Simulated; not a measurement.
SnSi2H2ClF at 2 levels of theory: results, times and hardware

SnSi2H2ClF has 7 atoms, and is taken here as neutral and with spin multiplicity 1. A run at the r²SCAN-D4/def2-SVP level (104 basis functions) needed 2.3 s, on 2 threads of an Intel Xeon Platinum 8259CL (Cascade Lake).

Neighbour distances include: Sn–Cl 2.43 Å, Sn–Si 2.69 Å, Si–Si 2.24 Å, Si–F 1.62 Å. No bond of normal length joins SnSi2HClF and H, which come within 2.16 Å. Single points, run with an electronic-structure code. Each run used 2 threads of an Intel Xeon Platinum 8259CL (Cascade Lake).

Method     Basis                     Energy (hartree)  HOMO–LUMO gap (eV)  Wall time  Notes
r²SCAN-D4  def2-SVP (104 functions)  −1354.07144       1.50                2.3 s      no search from other starts; core potential
HF         STO-3G (61 functions)     −7088.15885       –                   1.6 s

No ratio is drawn from the two times, since the runs differ in settings.

The r²SCAN-D4/def2-SVP run was launched with:
    dft run input.yaml --threads 2 --pin off --max-ram 4350MiB --events-out events.jsonl --progress --plain --runs-dir runs

Times are wall-clock times, each measured once on a host shared with other jobs, which makes it rough. The times of the program are those of a development build of December 2026. Unless noted, its times include a search for a lower state from other starts. Results belong to these settings; their convergence is not shown here.
